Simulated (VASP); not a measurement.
# Sn5As3: results and run times by method

The system is a crystal of composition Sn5As3. A run at the r²SCAN level (8 atoms, 8×8×2 k mesh) finished in 14 min in VASP, with 1 MPI rank on an AMD EPYC (Zen 5).

Cell: 8 atoms, space group P4/mmm, edges of 3.626, 3.626 and 15.107 Å, angles of 90°, 24.83 Å³ per atom. Single points with forces and stress, computed with VASP 6.6.1. Settings: no spin polarisation. Each one ran with 1 MPI rank on an AMD EPYC (Zen 5).

| Method | Basis | k mesh | Gap (eV) | Pressure (GPa) | Largest force (eV/Å) | Wall time |
| --- | --- | --- | --- | --- | --- | --- |
| PBE | PAW (As, Sn_d), 500 eV | 6×6×2 | none | 0.3 | 0.160 | 2.4 min |
| r²SCAN | PAW (As, Sn_d), 550 eV | 8×8×2 | none | −1.3 | 0.255 | 14 min |

No cost ratio is given, since the runs differ in settings. The time of r²SCAN includes a first step with PBE, which took 3.5 min.

Each step of the r²SCAN run was launched with `mpirun -np 1 vasp_std > vasp.out`.

Times are wall-clock times, each measured once on a host shared with other jobs, which makes it rough. Results belong to these settings; their convergence is not shown here.
